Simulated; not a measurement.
# The cost of calculations on C4H5ClOSi

C4H5ClOSi (SMILES [SiH3]c1cocc1Cl) has 12 atoms, and is taken here as neutral and with spin multiplicity 1. A run at the CCSD(T)/def2-SVP level (131 basis functions) took 45 s, on 2 threads of an Intel Xeon at 2.5 GHz (Skylake/Cascade Lake). Every run below took under a minute.

Neighbour distances include: C–Cl 1.73 Å, Si–C 1.87 Å, C–O 1.35 to 1.36 Å, C–C 1.37 to 1.44 Å. Single points, run with an electronic-structure code. Each one ran with 2 threads of an Intel Xeon at 2.5 GHz (Skylake/Cascade Lake).

| Method | Basis | Energy (hartree) | Correlation energy (hartree) | Wall time | Notes |
| --- | --- | --- | --- | --- | --- |
| MP2 | def2-TZVPP (309 functions) | −978.92355 | −1.17406 | 33 s | 15 frozen orbitals |
| CCSD(T) | def2-SVP (131 functions) | −978.25095 | −1.02303 | 45 s | 15 frozen orbitals |

No cost ratio is given, since the runs differ in settings.

Another geometry was used too. Neighbour distances include: C–Cl 1.71 Å, Si–C 1.87 Å, C–O 1.34 Å, C–C 1.36 to 1.42 Å. Single point, computed with an electronic-structure code. Settings: def2-SVP (131 functions); no search from other starts. r²SCAN-D4 took 6.3 s on 2 threads of an Intel Xeon at 2.5 GHz (Skylake/Cascade Lake). Result: energy −979.72987 hartree, HOMO–LUMO gap 5.07 eV.

The CCSD(T)/def2-SVP run was launched with `dft run input.yaml --threads 2 --pin off --max-ram 5220MiB --events-out events.jsonl --progress --plain --runs-dir runs`.

Times are wall-clock times, each measured once on a host shared with other jobs, which makes it rough. The program was a development build of December 2026, and later builds may differ in speed. Unless noted, its times include a search for a lower state from other starts. Results belong to these settings; their convergence is not shown here.
